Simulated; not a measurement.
# SiNH3OF: results and run times by method

SiNH3OF (SMILES [NH-][SiH](O)F) has 7 atoms, and is taken here with a charge of −1 and with spin multiplicity 1. A run at the CCSD(T)/def2-SVPD level (114 basis functions) finished in 4.2 s, on 2 threads of an AMD EPYC 9R45 (Zen 5). Every run below took under ten seconds.

Neighbour distances include: Si–F 1.70 Å, Si–O 1.71 Å, Si–N 1.64 Å, Si–H 1.51 Å. Single points, computed with an electronic-structure code. Each one ran with 2 threads of an AMD EPYC 9R45 (Zen 5).

| Method | Basis | Energy (hartree) | Correlation energy (hartree) | HOMO–LUMO gap (eV) | Wall time | Notes |
| --- | --- | --- | --- | --- | --- | --- |
| PBE0 | def2-TZVPD (187 functions) | −521.02943 | – | 4.98 | 1.7 s | also forces |
| MP2 | def2-TZVPPD (216 functions) | −520.53619 | −0.85355 | – | 1.9 s | 8 frozen orbitals |
| CCSD(T) | def2-SVPD (114 functions) | −520.03371 | −0.73537 | – | 4.2 s | 8 frozen orbitals |

No ratio to PBE0/def2-TZVPD is drawn for MP2/def2-TZVPPD or CCSD(T)/def2-SVPD, since the runs differ in settings.

Another geometry was used too. Neighbour distances include: Si–F 1.69 Å, Si–O 1.67 Å, Si–N 1.65 Å, Si–H 1.49 Å. Single point, computed with an electronic-structure code. Settings: def2-SVPD (114 functions); no search from other starts. r²SCAN-D4 took 0.70 s on 2 threads of an AMD EPYC 9R45 (Zen 5). Result: energy −520.88264 hartree.

The CCSD(T)/def2-SVPD run was launched with `dft run input.yaml --threads 2 --pin off --max-ram 4350MiB --events-out events.jsonl --progress --plain --runs-dir runs`.

Times are wall-clock times, each measured once on a shared host, where other jobs can slow it. The program was a development build of December 2026, and later builds may differ in speed. Unless noted, its times include a search for a lower state from other starts. The results hold for the settings shown, and need not be converged.
